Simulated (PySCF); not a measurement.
The cost of calculations on CH4O3S

CH4O3S (SMILES CS([O])=O.[OH-]) has 9 atoms, and is taken here with a charge of −1 and with spin multiplicity 2. A run at the PBE0-D3(BJ)/ma-def2-TZVP level (205 basis functions) needed 22 s in PySCF, on 1 thread of an Arm Neoverse N1. Every run below took under five minutes.

Neighbour distances: S–O 1.51 Å, C–S 1.81 Å, O–H 0.97 Å, C–H 1.10 Å. No bond of normal length joins CH3O2S and HO, which come within 2.31 Å. Single points, run with PySCF 2.14.0 (with in-house routines). Settings: ma-def2-TZVP (205 functions); unrestricted; density fitting. Hardware for each run: 1 thread of an Arm Neoverse N1.

Method         Energy (hartree)  Wall time  Notes
r²SCAN-D3(BJ)  −664.34637        81 s
PBE0-D3(BJ)    −664.16871        22 s       continuum solvent, acetonitrile

No cost ratio is given, since the runs differ in settings. The highest filled level lies above zero in at least one run, where the extra charge is then held only by the finite basis.

Each time is the wall time of a single run on a host shared with other jobs, which makes it rough. The results hold for the settings shown, and need not be converged.
